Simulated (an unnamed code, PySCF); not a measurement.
C3H3NO2 at 4 levels of theory: results, times and hardware

C3H3NO2 (SMILES N#CCOC=O) has 9 atoms, and is taken here as neutral and with spin multiplicity 1. A run at the CCSD(T)/def2-SVP level (99 basis functions) needed 7.5 s in the unnamed code, on 2 threads of an Arm Neoverse V2.

Neighbour distances: C–O 1.20 to 1.43 Å, C–N 1.16 Å, C–C 1.46 Å, C–H 1.10 to 1.11 Å. Single points, run with the unnamed code. Each run used 2 threads of an Arm Neoverse V2.

Method   Basis                       Energy (hartree)  Correlation energy (hartree)  Wall time  Notes
MP2      def2-TZVPP (228 functions)  −320.75598        −1.11646                      3.6 s      6 frozen orbitals
CCSD(T)  def2-SVP (99 functions)     −320.22056        −0.96025                      7.5 s      6 frozen orbitals

No ratio is drawn from the two times, since the runs differ in settings.

Another geometry was used too. Neighbour distances: C–O 1.19 to 1.41 Å, C–N 1.16 Å, C–C 1.47 Å, C–H 1.10 to 1.12 Å. NMR calculation, run with PySCF 2.14.0 (with in-house routines). Settings: pcSseg-1 (117 functions); density fitting; continuum solvent, cyclohexane; BHandHLYP. Result: mean C shielding 70.5 ppm, mean H shielding 25.86 ppm, HOMO–LUMO gap 11.04 eV.

Another geometry was used too. Neighbour distances: C–O 1.19 to 1.43 Å, C–N 1.14 Å, C–C 1.45 Å, C–H 1.10 Å. Single point, computed with the unnamed code. Settings: def2-SVP (99 functions); no search from other starts. r²SCAN-D4 took 1.2 s on 2 threads of an Arm Neoverse V2. Result: energy −320.87767 hartree.

The CCSD(T)/def2-SVP run was launched with:
    dft run input.yaml --threads 2 --pin off --max-ram 4350MiB --events-out events.jsonl --progress --plain --runs-dir runs

Each time is the wall time of a single run on a host shared with other jobs, which makes it rough. The times of the unnamed code are those of a development build of December 2026. Unless noted, its times include a search for a lower state from other starts. The results hold for the settings shown, and need not be converged.
